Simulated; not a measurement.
The cost of calculations on Ga2SbAs

The system is a periodic cell of composition Ga2SbAs. A run at the HSE06 level (64 atoms, 1×1×1 k mesh) finished in 38 s, on one NVIDIA GB200 GPU and 8 threads of an Arm Neoverse V2. Every run below took under a minute.

Cell: 64 atoms, space group P1, edges of 11.767 Å, angles of 90°, 25.46 Å³ per atom. Single points with forces, populations and analysis of states, computed with an electronic-structure code. Settings: a 1×1×1 k mesh; no spin polarisation. Each one ran with one NVIDIA GB200 GPU and 8 threads of an Arm Neoverse V2.

Method  Basis        Gap (eV)  Largest force (eV/Å)  Wall time
r²SCAN  PAW, 500 eV  0.50      0.072                 5.2 s
HSE06   PAW, 420 eV  0.93      0.088                 38 s

No ratio is drawn from the two times, since the runs differ in settings.

The HSE06 run was launched with:
    dft run in.yaml --threads 8 --pin off --max-ram 118750MiB --runs-dir r --events-out ev --progress --plain --backend cuda --devices 0, --max-vram 170GiB

Each time is the wall time of a single run on a shared host, where other jobs can slow it. Other jobs may have used the GPU too. The times of the program are those of a development build of December 2026. Gaps are read on the k mesh, which can miss the band edges. Results belong to these settings; their convergence is not shown here.
